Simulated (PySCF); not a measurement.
# CeN3H9 at 5 levels of theory: results, times and hardware

CeN3H9 has 13 atoms, and is taken here with a charge of +3 and with spin multiplicity 1. A run at the B3LYP level (120 basis functions) finished in 6.7 s in PySCF, on 2 threads of an Arm Neoverse V2, building on an earlier run. Every run below took under a minute.

Neighbour distances: Ce–N 2.53 Å, N–H 1.04 Å. Single points with forces, run with PySCF 2.14.0. Settings: Ce lcecp-1-SVP with ECP47, N def2-SVP, H def2-SVP (120 functions); density fitting; one f electron in the core, outside the multiplicity; started from an earlier run.

| Method | Energy (hartree) | HOMO–LUMO gap (eV) | Wall time | Hardware |
| --- | --- | --- | --- | --- |
| BP86 | −200.84608 | 5.65 | 7.0 s | 2 threads, Arm Neoverse V2 |
| TPSS | −200.81852 | 5.84 | 41 s | 2 threads, Intel Xeon at 2.5 GHz (Skylake/Cascade Lake) |
| B3LYP | −200.80109 | 7.27 | 6.7 s | 2 threads, Arm Neoverse V2 |
| TPSSh | −200.79673 | 6.76 | 11 s | 2 threads, Arm Neoverse V2 |
| ωB97X | −200.74882 | 12.63 | 8.6 s | 2 threads, Arm Neoverse V2 |

No ratio to BP86 is drawn for the higher levels, because of different hardware or a start from an earlier run.

The B3LYP run was launched with `OMP_NUM_THREADS=2 python run.py`.

Each time is the wall time of a single run on a host shared with other jobs, which makes it rough. The results hold for the settings shown, and need not be converged.
